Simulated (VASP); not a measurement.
# How long does r²SCAN take for Os?

The system is a crystal of composition Os. A relaxation of cell and atoms at the r²SCAN level (8 atoms, 8×8×8 k mesh) finished in 23 min in VASP, with 1 MPI rank on an Intel Xeon (Emerald Rapids).

Starting cell: 8 atoms, space group Pm-3n, edges of 4.857 Å, angles of 90°, 14.32 Å³ per atom. Relaxations of cell and atoms, run with VASP 6.6.1. Settings: plane waves to 600 eV with PAW (Os); no spin polarisation.

| Method | k mesh | Relaxed volume (Å³/atom) | Gap (eV) | Wall time | Hardware |
| --- | --- | --- | --- | --- | --- |
| PBE | 4×4×4 | 14.75 | none | 7.0 min | 1 MPI rank, virtual AMD Turin |
| PBEsol | 8×8×8 | 14.40 | none | 6.0 min | 1 MPI rank, AMD EPYC (Zen 5) |
| r²SCAN | 8×8×8 | 14.54 | none | 23 min | 1 MPI rank, Intel Xeon (Emerald Rapids) |

No ratio to PBE is drawn for r²SCAN, since the runs differ in hardware and settings. The cell relaxes to 14.54 Å³ per atom with r²SCAN, against 14.40 with PBEsol. The time of r²SCAN includes a first step with PBE, which took 2.1 min. A busy host probably lengthened the run of PBE.

Each step of the r²SCAN run was launched with `mpirun -np 1 vasp_std > vasp.out`.

Each time is the wall time of a single run on a shared host, where other jobs can slow it. Results belong to these settings; their convergence is not shown here.
